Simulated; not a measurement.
# The cost of calculations on Cu14

The system is a slab of composition Cu14. A run at the r²SCAN level (14 atoms, 14×14×1 k mesh) finished in 4.8 min, on 4 threads of an Intel Xeon Platinum 8375C (Ice Lake).

Starting cell: 14 atoms, edges of 4.444, 4.444 and 30.224 Å, angles of 90°, 90° and 33.6°. Relaxation of the atoms, run with an electronic-structure code. Settings: plane waves to 420 eV with PAW (an earlier set); a 13×13×1 k mesh; no spin polarisation. PBE took 7.2 min on 2 threads of an Intel Xeon at 2.3 GHz. Result: no gap.

Another structure of this composition: 14 atoms, edges of 11.598, 9.125 and 21.643 Å, angles of 90°, 90° and 14.5°. Single point with forces, computed with an electronic-structure code. Settings: plane waves to 500 eV with PAW (an earlier set); a 14×14×1 k mesh; no spin polarisation. r²SCAN took 4.8 min on 4 threads of an Intel Xeon Platinum 8375C (Ice Lake). Result: no gap, largest force 0.692 eV/Å.

The forces show that the atoms are well away from equilibrium.

The r²SCAN run was launched with `dft run input.yaml --threads 4 --pin off --max-ram 14336MiB --backend cpu --events-out ev --progress --plain --runs-dir out`.

Times are wall-clock times, each measured once on a shared host, where other jobs can slow it. The program was a development build of December 2026, and later builds may differ in speed. The results hold for the settings shown, and need not be converged.
